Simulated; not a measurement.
AlSiH2SOCl at 11 levels of theory: results, times and hardware

AlSiH2SOCl (SMILES O[SiH]1[S][Al]1[Cl]) has 7 atoms, and is taken here as neutral and with spin multiplicity 1. A run at the CCSD(T)/def2-TZVPP level (227 basis functions) needed 1.9 min, on 2 threads of an Arm Neoverse V2. Every run below took under five minutes.

Neighbour distances include: Si–S 2.19 Å, Al–Cl 2.08 Å, Al–S 2.18 Å, Al–Si 2.31 Å. Single points, computed with an electronic-structure code. Each run used 2 threads of an Arm Neoverse V2.

Method     Basis                       Energy (hartree)  Correlation energy (hartree)  HOMO–LUMO gap (eV)  Dipole (D)  Wall time  Notes
BLYP-D4    def2-TZVPP (227 functions)  −1466.98395       –                             3.20                –           3.1 s
revPBE-D4  def2-TZVPP (227 functions)  −1466.70651       –                             3.20                –           3.1 s
B97M-V     def2-TZVPP (227 functions)  −1466.61249       –                             3.49                –           12 s
r²SCAN-D4  def2-TZVPP (227 functions)  −1466.84506       –                             3.53                1.40        8.0 s      also forces
HSE06-D4   def2-TZVPP (227 functions)  −1466.35772       –                             4.15                –           6.0 s
LC-ωPBE    def2-TZVPP (227 functions)  −1466.51539       –                             9.34                –           3.9 s
PBE0-D4    def2-TZVPP (227 functions)  −1466.38850       –                             4.91                –           4.9 s
B2PLYP     def2-TZVPP (227 functions)  −1466.44505       –                             –                   –           8.0 s      21 frozen orbitals
MP2        def2-QZVPP (397 functions)  −1465.04495       −0.85025                      –                   –           23 s       21 frozen orbitals
RPA@PBE    def2-TZVPP (227 functions)  −1465.36370       −1.27952                      –                   –           6.5 s      21 frozen orbitals
CCSD(T)    def2-TZVPP (227 functions)  −1465.01227       −0.86044                      –                   –           1.9 min    21 frozen orbitals

With matching settings and hardware, B2PLYP/def2-TZVPP took about 2.6 times as long as BLYP-D4/def2-TZVPP, RPA@PBE/def2-TZVPP about 2.1 times and CCSD(T)/def2-TZVPP about 36 times. No ratio to BLYP-D4/def2-TZVPP is drawn for r²SCAN-D4/def2-TZVPP or MP2/def2-QZVPP, since the runs differ in settings.

The CCSD(T)/def2-TZVPP run was launched with:
    dft run in.yaml --threads 2 --pin off --events-out ev --progress --plain --max-ram 4352MiB

Each time is the wall time of a single run on a host shared with other jobs, which makes it rough. The program was a development build of December 2026, and later builds may differ in speed. Unless noted, its times include a search for a lower state from other starts. Results belong to these settings; their convergence is not shown here.
